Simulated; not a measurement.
# Timings for C10H9N: LDA, CCSD(T) and more

C10H9N (SMILES Cc1ccnc2ccccc12) has 20 atoms, and is taken here as neutral and with spin multiplicity 1. A run at the CCSD(T)/def2-TZVPP level (467 basis functions) needed 27 s, on one NVIDIA H100 GPU and 4 threads of an AMD EPYC 7R13 (Zen 3). Every run below took under a minute.

Neighbour distances: C–N 1.31 to 1.36 Å, C–C 1.37 to 1.49 Å, C–H 1.08 to 1.09 Å. Single points, computed with an electronic-structure code. Each one ran with one NVIDIA H100 GPU and 4 threads of an AMD EPYC 7R13 (Zen 3).

| Method | Basis | Energy (hartree) | Correlation energy (hartree) | HOMO–LUMO gap (eV) | Dipole (D) | Wall time | Notes |
| --- | --- | --- | --- | --- | --- | --- | --- |
| LDA | def2-TZVPP (467 functions) | −437.41491 | – | 3.33 | – | 2.4 s |  |
| revPBE-D4 | def2-TZVPP (467 functions) | −441.35760 | – | 3.48 | – | 2.5 s |  |
| B97M-V | def2-TZVPP (467 functions) | −441.42999 | – | 3.81 | – | 3.7 s |  |
| r²SCAN-D4 | def2-TZVPP (467 functions) | −441.15948 | – | 3.76 | 2.53 | 3.6 s | also forces |
| HSE06-D4 | def2-TZVPP (467 functions) | −440.87394 | – | 4.46 | – | 4.0 s |  |
| PBE0-D4 | def2-TZVPP (467 functions) | −440.89977 | – | 5.21 | – | 2.8 s |  |
| r²SCANh-D4 | def2-TZVPP (467 functions) | −441.13864 | – | 4.41 | – | 3.2 s |  |
| B2PLYP | def2-TZVPP (467 functions) | −441.02240 | – | – | – | 4.4 s | 11 frozen orbitals |
| MP2 | def2-QZVPP (897 functions) | −440.44362 | −1.88576 | – | – | 8.5 s | 11 frozen orbitals |
| RPA@PBE | def2-TZVPP (467 functions) | −441.22845 | −2.78439 | – | – | 4.0 s | 11 frozen orbitals |
| CCSD(T) | def2-TZVPP (467 functions) | −440.43976 | −1.89990 | – | – | 27 s | 11 frozen orbitals |

No ratio to LDA/def2-TZVPP is drawn for the higher levels, because of different settings or a GPU on a shared host.

The CCSD(T)/def2-TZVPP run was launched with `dft run in.yaml --threads 4 --pin off --events-out ev --progress --plain --max-ram 46080MiB --backend cuda --devices 0, --max-vram 37GiB`.

Each time is the wall time of a single run on a host shared with other jobs, which makes it rough. Other jobs may have used the GPU too. The times of the program are those of a development build of December 2026. Unless noted, its times include a search for a lower state from other starts. Results belong to these settings; their convergence is not shown here.
